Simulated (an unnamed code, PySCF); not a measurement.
# C3H5F3O: results and run times by method

C3H5F3O (SMILES COCC(F)(F)F) has 12 atoms, and is taken here as neutral and with spin multiplicity 1. A run at the CCSD(T)/def2-TZVPP level (287 basis functions) finished in 8.4 min in the unnamed code, on 4 threads of an Arm Neoverse V2.

Neighbour distances: C–F 1.33 to 1.34 Å, C–O 1.39 to 1.41 Å, C–C 1.52 Å, C–H 1.09 to 1.10 Å. Single points, computed with the unnamed code. Each run used 4 threads of an Arm Neoverse V2.

| Method | Basis | Energy (hartree) | Correlation energy (hartree) | HOMO–LUMO gap (eV) | Dipole (D) | Wall time | Notes |
| --- | --- | --- | --- | --- | --- | --- | --- |
| BLYP-D4 | def2-TZVPP (287 functions) | −492.21213 | – | 6.79 | – | 2.3 s |  |
| revPBE-D4 | def2-TZVPP (287 functions) | −492.14843 | – | 6.89 | – | 2.1 s |  |
| B97M-V | def2-TZVPP (287 functions) | −492.15900 | – | 7.56 | – | 10 s |  |
| r²SCAN-D4 | def2-TZVPP (287 functions) | −492.06352 | – | 7.77 | 2.12 | 4.9 s | also forces |
| CAM-B3LYP-D4 | def2-TZVPP (287 functions) | −492.14594 | – | 11.67 | – | 3.6 s |  |
| HSE06-D4 | def2-TZVPP (287 functions) | −491.76940 | – | 8.59 | – | 3.4 s |  |
| PBE0-D4 | def2-TZVPP (287 functions) | −491.79169 | – | 9.38 | – | 3.0 s |  |
| PBE-QIDH | def2-TZVPP (287 functions) | −491.72292 | – | – | – | 6.5 s | 7 frozen orbitals |
| MP2 | def2-QZVPP (549 functions) | −491.52755 | −1.60315 | – | – | 29 s | 7 frozen orbitals |
| RPA@PBE | def2-TZVPP (287 functions) | −492.09769 | −2.28080 | – | – | 7.0 s | 7 frozen orbitals |
| CCSD(T) | def2-TZVPP (287 functions) | −491.46074 | −1.55797 | – | – | 8.4 min | 7 frozen orbitals |

At the same numerical settings on the same kind of machine, PBE-QIDH/def2-TZVPP took about 2.9 times as long as BLYP-D4/def2-TZVPP, RPA@PBE/def2-TZVPP about 3.1 times and CCSD(T)/def2-TZVPP about 220 times. No ratio to BLYP-D4/def2-TZVPP is drawn for r²SCAN-D4/def2-TZVPP or MP2/def2-QZVPP, since the runs differ in settings.

Neighbour distances: C–F 1.33 to 1.34 Å, C–O 1.39 to 1.41 Å, C–C 1.52 Å, C–H 1.09 to 1.10 Å. NMR calculations, run with PySCF 2.14.0 (with in-house routines). Settings: pcSseg-2 (322 functions); density fitting. Each one ran with 1 thread of an Arm Neoverse V1.

| Method | Mean C shielding (ppm) | Mean H shielding (ppm) | HOMO–LUMO gap (eV) |
| --- | --- | --- | --- |
| KT3 | 91.7 | 27.97 | 6.48 |
| ωB97X-D | 93.7 | 28.03 | 12.44 |

At the same numerical settings on the same kind of machine, ωB97X-D took about as long as KT3.

The CCSD(T)/def2-TZVPP run was launched with `dft run in.yaml --threads 4 --pin off --events-out ev --progress --plain --max-ram 11315MiB`.

Each time is the wall time of a single run on a host shared with other jobs, which makes it rough. The times of the unnamed code are those of a development build of December 2026. Unless noted, its times include a search for a lower state from other starts. The results hold for the settings shown, and need not be converged.
